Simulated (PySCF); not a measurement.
# BGeSiNH8: results and run times by method

BGeSiNH8 (SMILES [BH2][GeH2][NH][SiH3]) has 12 atoms, and is taken here as neutral and with spin multiplicity 1. An NMR calculation at the PBE0/pcSseg-1 level (139 basis functions) finished in 37 s in PySCF, on 1 thread of an Intel Xeon at 2.5 GHz. Every run below took under five minutes.

Neighbour distances include: Ge–N 1.85 Å, B–Ge 2.05 Å, Si–N 1.73 Å, Ge–H 1.54 to 1.56 Å. NMR calculations, run with PySCF 2.14.0 (with in-house routines). Settings: density fitting. Hardware for each run: 1 thread of an Intel Xeon at 2.5 GHz.
- PBE (pcSseg-2, 290 functions): 2.5 min; mean H shielding 25.35 ppm, HOMO–LUMO gap 2.25 eV
- PBE0 (pcSseg-1, 139 functions; continuum solvent, tetrahydrofuran): 37 s; mean H shielding 25.69 ppm, HOMO–LUMO gap 4.70 eV

No cost ratio is given, since the runs differ in settings.

Each time is the wall time of a single run on a shared host, where other jobs can slow it. The results hold for the settings shown, and need not be converged.
